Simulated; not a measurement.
# C2HF2In: results and run times by method

C2HF2In has 6 atoms, and is taken here as neutral and with spin multiplicity 1. A run at the CCSD(T)/def2-SVP level (87 basis functions) needed 7.8 s, on 2 threads of an Arm Neoverse V1. Every run below took under ten seconds.

Neighbour distances: In–C 2.25 Å, C–F 1.32 to 1.33 Å, C–C 1.32 Å, C–H 1.10 Å. Single points, computed with an electronic-structure code. Settings: core potential. Each one ran with 2 threads of an Arm Neoverse V1.

| Method | Basis | Energy (hartree) | Correlation energy (hartree) | Wall time | Notes |
| --- | --- | --- | --- | --- | --- |
| MP2 | def2-TZVPP (188 functions) | −465.56959 | −1.07180 | 4.5 s | 8 frozen orbitals |
| CCSD(T) | def2-SVP (87 functions) | −464.88907 | −0.73445 | 7.8 s | 8 frozen orbitals |

No ratio is drawn from the two times, since the runs differ in settings.

Another geometry was used too. Neighbour distances: In–C 2.38 Å, C–F 1.35 to 1.40 Å, C–C 1.30 Å, C–H 1.09 Å. Single point, run with an electronic-structure code. Settings: def2-SVP (87 functions); no search from other starts; core potential. r²SCAN-D4 took 1.6 s on 2 threads of an Arm Neoverse V1. Result: energy −466.32565 hartree, HOMO–LUMO gap 3.46 eV.

The CCSD(T)/def2-SVP run was launched with `dft run input.yaml --threads 2 --pin off --max-ram 5220MiB --events-out events.jsonl --progress --plain --runs-dir runs`.

Times are wall-clock times, each measured once on a host shared with other jobs, which makes it rough. The times of the program are those of a development build of December 2026. Unless noted, its times include a search for a lower state from other starts. The results hold for the settings shown, and need not be converged.
